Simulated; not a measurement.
# C2H3BrCuN at 8 levels of theory: results, times and hardware

C2H3BrCuN has 8 atoms, and is taken here as neutral and with spin multiplicity 1. A run at the CCSD(T)/def2-SVP level (120 basis functions) needed 12 s, on 4 threads of an Arm Neoverse V1, building on an earlier run. Every run below took under a minute.

Neighbour distances include: Cu–Br 2.22 Å, Cu–N 1.85 Å, C–N 1.16 Å, C–C 1.45 Å. Single points, run with an electronic-structure code. Settings: no search from other starts. Each one ran with 4 threads of an Arm Neoverse V1.

| Method | Basis | Energy (hartree) | Correlation energy (hartree) | HOMO–LUMO gap (eV) | Dipole (D) | Wall time | Notes |
| --- | --- | --- | --- | --- | --- | --- | --- |
| LDA | def2-TZVP (204 functions) | −4340.10310 | – | 3.30 | – | 1.2 s | started from an earlier run |
| PBE-D4 | def2-TZVP (204 functions) | −4346.79684 | – | 3.32 | 10.35 | 2.5 s | started from an earlier run; also forces |
| r²SCAN-D4 | def2-TZVP (204 functions) | −4347.48333 | – | 3.70 | – | 4.3 s | started from an earlier run |
| HF | STO-3G (54 functions) | −4295.19029 | – | 6.98 | – | 0.30 s |  |
| PBE0-D4 | def2-TZVP (204 functions) | −4346.88346 | – | 5.38 | – | 4.0 s | started from an earlier run |
| B2PLYP | def2-TZVP (204 functions) | −4346.79230 | – | – | – | 5.5 s | 21 frozen orbitals; started from an earlier run |
| MP2 | def2-TZVP (204 functions) | −4344.64439 | −1.22933 | – | – | 3.1 s | 21 frozen orbitals; started from an earlier run |
| CCSD(T) | def2-SVP (120 functions) | −4343.71376 | −0.99421 | – | – | 12 s | 21 frozen orbitals; started from an earlier run |

No ratio to PBE-D4/def2-TZVP is drawn for the higher levels, since the runs differ in settings.

The CCSD(T)/def2-SVP run was launched with `dft run in.yaml --threads 4 --pin off --events-out ev --progress --plain --max-ram 4787MiB`.

Each time is the wall time of a single run on a host shared with other jobs, which makes it rough. The program was a development build of December 2026, and later builds may differ in speed. Results belong to these settings; their convergence is not shown here.
